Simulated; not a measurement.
# The cost of calculations on C2H3NS

C2H3NS has 7 atoms, and is taken here with a charge of +1 and with spin multiplicity 2. A run at the CCSD(T)/def2-TZVPP level (177 basis functions) finished in 2.5 min, on 2 threads of an Intel Xeon Platinum 8488C (Sapphire Rapids). Every run below took under five minutes.

Neighbour distances include: C–S 1.56 Å, C–N 1.41 Å, C–C 1.31 Å, N–H 1.01 Å. Single points, computed with an electronic-structure code. Settings: unrestricted. Each one ran with 2 threads of an Intel Xeon Platinum 8488C (Sapphire Rapids).

| Method | Basis | Energy (hartree) | Correlation energy (hartree) | Wall time | Notes |
| --- | --- | --- | --- | --- | --- |
| PBE-D4 | def2-TZVPP (177 functions) | −530.36167 | – | 4.0 s |  |
| r²SCAN-D4 | def2-TZVPP (177 functions) | −530.58403 | – | 5.5 s |  |
| B3LYP-D4 | def2-TZVPP (177 functions) | −530.71039 | – | 6.5 s |  |
| PBE0-D4 | def2-TZVPP (177 functions) | −530.38798 | – | 4.8 s |  |
| ωB97M-V | def2-TZVPP (177 functions) | −530.60554 | – | 10 s |  |
| B2PLYP | def2-TZVPP (177 functions) | −530.44627 | – | 11 s | 8 frozen orbitals |
| MP2 | def2-QZVPP (331 functions) | −529.90897 | −0.68584 | 89 s | 8 frozen orbitals |
| CCSD(T) | def2-TZVPP (177 functions) | −529.92578 | −0.71920 | 2.5 min | 8 frozen orbitals |

No ratio to PBE-D4/def2-TZVPP is drawn for the higher levels, because of different settings or searches for a lower state. ⟨S²⟩ of the unrestricted determinant reaches 0.98, against 0.75 for a pure spin state.

The CCSD(T)/def2-TZVPP run was launched with `dft run in.yaml --threads 2 --pin off --events-out ev --progress --plain --max-ram 4352MiB`.

Each time is the wall time of a single run on a host shared with other jobs, which makes it rough. The program was a development build of December 2026, and later builds may differ in speed. Unless noted, its times include a search for a lower state from other starts. Results belong to these settings; their convergence is not shown here.
